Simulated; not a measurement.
# What HF and r²SCAN cost for C2H3Si2

C2H3Si2 (SMILES [C-]#C[Si][SiH3]) has 7 atoms, and is taken here with a charge of −1 and with spin multiplicity 1. A run at the r²SCAN-D4/def2-SVPD level (112 basis functions) needed 3.3 s, on 2 threads of an Intel Xeon at 2.5 GHz (Skylake/Cascade Lake). Every run below took under ten seconds.

Neighbour distances: Si–Si 2.25 Å, Si–C 1.82 Å, C–C 1.25 Å, Si–H 1.50 to 1.51 Å. Single points, run with an electronic-structure code. Each run used 2 threads of an Intel Xeon at 2.5 GHz (Skylake/Cascade Lake).
- r²SCAN-D4 (def2-SVPD, 112 functions; no search from other starts): 3.3 s; energy −656.54597 hartree, HOMO–LUMO gap 1.39 eV
- HF (STO-3G, 31 functions): 0.37 s; energy −647.41745 hartree

No cost ratio is given, since the runs differ in settings.

The r²SCAN-D4/def2-SVPD run was launched with `dft run input.yaml --threads 2 --pin off --max-ram 4350MiB --events-out events.jsonl --progress --plain --runs-dir runs`.

Times are wall-clock times, each measured once on a host shared with other jobs, which makes it rough. The program was a development build of December 2026, and later builds may differ in speed. Unless noted, its times include a search for a lower state from other starts. Results belong to these settings; their convergence is not shown here.
